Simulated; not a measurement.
# BaSrBr4 at 2 levels of theory: results, times and hardware

The system is a crystal of composition BaSrBr4. A relaxation of cell and atoms at the r²SCAN+rVV10 level (6 atoms, 4×4×4 k mesh) needed 55 s, on 2 threads of an Arm Neoverse V1. Every run below took under a minute.

Starting cell: 6 atoms, space group P4/mmm, edges of 5.263, 5.263 and 7.473 Å, angles of 90°, 34.51 Å³ per atom. Relaxation of cell and atoms, run with an electronic-structure code. Settings: plane waves to 500 eV with PAW; a 4×4×4 k mesh; no spin polarisation. r²SCAN+rVV10 took 55 s on 2 threads of an Arm Neoverse V1. Result: relaxed volume 35.32 Å³/atom, gap 4.67 eV.

Starting cell: 6 atoms, space group P4/mmm, edges of 5.416, 5.416 and 7.794 Å, angles of 90°, 38.11 Å³ per atom. Relaxation of cell and atoms, computed with an electronic-structure code. Settings: plane waves to 420 eV with PAW; a 4×4×4 k mesh; no spin polarisation. PBEsol took 19 s on 2 threads of an Arm Neoverse V1. Result: relaxed volume 34.51 Å³/atom, gap 4.12 eV.

The r²SCAN+rVV10 run was launched with `dft run input.yaml --threads 2 --pin off --max-ram 2211MiB --backend cpu --events-out ev --progress --plain --runs-dir out`.

Times are wall-clock times, each measured once on a host shared with other jobs, which makes it rough. The program was a development build of December 2026, and later builds may differ in speed. Gaps are read on the k mesh, which can miss the band edges. The results hold for the settings shown, and need not be converged.
